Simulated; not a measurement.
# CH4ClF2NOW at 2 levels of theory: results, times and hardware

CH4ClF2NOW has 11 atoms, and is taken here with a charge of +1 and with spin multiplicity 2. A run at the PBE0/def2-SVPD level (203 basis functions) took 61 s, on 2 threads of an Arm Neoverse V1. Every run below took under five minutes.

Neighbour distances include: W–Cl 2.29 Å, W–F 1.86 to 1.92 Å, W–O 1.86 Å, W–N 1.74 Å. Single point with forces, computed with an electronic-structure code. Settings: def2-TZVP (256 functions); unrestricted; core potential. B3LYP5 took 24 s on 4 threads of an Arm Neoverse V2. Result: energy −897.26076 hartree.

Another geometry was used too. Neighbour distances include: W–Cl 2.34 Å, W–F 1.88 Å, W–O 1.87 Å, W–N 1.71 Å. Single point, computed with an electronic-structure code. Settings: def2-SVPD (203 functions); unrestricted; core potential. PBE0 took 61 s on 2 threads of an Arm Neoverse V1. Result: energy −896.35910 hartree.

The PBE0/def2-SVPD run was launched with `dft run input.yaml --threads 2 --pin off --max-ram 6090MiB --events-out events.jsonl --progress --plain --runs-dir runs`.

Times are wall-clock times, each measured once on a shared host, where other jobs can slow it. The times of the program are those of a development build of December 2026. Unless noted, its times include a search for a lower state from other starts. The results hold for the settings shown, and need not be converged.
